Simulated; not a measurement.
# The cost of calculations on NaSe

NaSe has 2 atoms, and is taken here as neutral and with spin multiplicity 4, which need not be its ground state. A run at the full CI/cc-pVDZ level (45 basis functions) finished in 2.9 min, on 1 thread of an Arm Neoverse V1. Every run below took under five minutes.

No bond of normal length joins Se and Na, which come within 3.66 Å. Single points, computed with an electronic-structure code. Settings: cc-pVDZ (45 functions). Each one ran with 1 thread of an Arm Neoverse V1.

| Method | Energy (hartree) | Correlation energy (hartree) | Dipole (D) | Wall time | Notes |
| --- | --- | --- | --- | --- | --- |
| BLYP | −2563.77806 | – | – | 4.7 s | unrestricted |
| PBE | −2563.25978 | – | – | 4.2 s | unrestricted |
| B97M-V | −2563.25908 | – | – | 24 s | unrestricted |
| r²SCAN | −2563.69448 | – | 1.90 | 13 s | unrestricted; also forces |
| HF | −2561.64979 | – | – | 1.4 s | unrestricted |
| B3LYP | −2563.78993 | – | – | 4.0 s | unrestricted |
| PBE0 | −2563.35553 | – | 1.82 | 4.7 s | unrestricted; also forces |
| ωB97M-V | −2563.59023 | – | 1.49 | 25 s | unrestricted; also forces |
| B2PLYP | −2563.19995 | – | – | 9.0 s | 19 frozen orbitals; unrestricted |
| MP2 | −2561.72314 | −0.07335 | – | 2.6 s | 19 frozen orbitals; unrestricted |
| RPA@PBE | −2561.79955 | −0.16245 | – | 11 s | 19 frozen orbitals; unrestricted |
| MRCISD+Q(3,8) | −2561.74110 | – | – | 9.5 s | frozen core; restricted open-shell |
| CCSD(T) | −2561.74045 | −0.09066 | – | 7.0 s | 19 frozen orbitals; unrestricted; also forces |
| CCSDT(Q) | −2561.74082 | −0.09103 | – | 11 s | 19 frozen orbitals; unrestricted |
| full CI | −2561.74052 | – | – | 2.9 min | 19 frozen orbitals; restricted open-shell |

No ratio to PBE is drawn for the higher levels, because of different settings or searches for a lower state. CCSDT(Q) lies 0.37 millihartree below CCSD(T).

The full CI run was launched with `dft run in.yaml --threads 1 --pin off --events-out ev --progress --plain --max-ram 2393MiB`.

Times are wall-clock times, each measured once on a shared host, where other jobs can slow it. The times of the program are those of a development build of December 2026. Unless noted, its times include a search for a lower state from other starts. Results belong to these settings; their convergence is not shown here.
